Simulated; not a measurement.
# Timings for RbGaI4: PBEsol and r²SCAN

The system is a crystal of composition RbGaI4. A relaxation of cell and atoms at the r²SCAN+rVV10 level (6 atoms, 4×4×4 k mesh) needed 77 s, on 2 threads of an AMD EPYC 7R13 (Zen 3). Every run below took under five minutes.

Starting cell: 6 atoms, space group F-43m, edges of 7.024 Å, angles of 60°, 40.85 Å³ per atom. Relaxation of cell and atoms, run with an electronic-structure code. Settings: plane waves to 500 eV with PAW; a 4×4×4 k mesh; no spin polarisation. r²SCAN+rVV10 took 77 s on 2 threads of an AMD EPYC 7R13 (Zen 3). Result: relaxed volume 42.79 Å³/atom, no gap.

Starting cell: 6 atoms, space group F-43m, edges of 7.313 Å, angles of 60°, 46.09 Å³ per atom. Relaxation of cell and atoms, computed with an electronic-structure code. Further output: fields on a grid. Settings: plane waves to 420 eV with PAW; a 4×4×4 k mesh; no spin polarisation. PBEsol took 17 s on 2 threads of an AMD EPYC 7R13 (Zen 3). Result: relaxed volume 40.85 Å³/atom, no gap.

The r²SCAN+rVV10 run was launched with `dft run input.yaml --threads 2 --pin off --max-ram 20275MiB --backend cpu --events-out ev --progress --plain --runs-dir out`.

Times are wall-clock times, each measured once on a shared host, where other jobs can slow it. The times of the program are those of a development build of December 2026. Results belong to these settings; their convergence is not shown here.
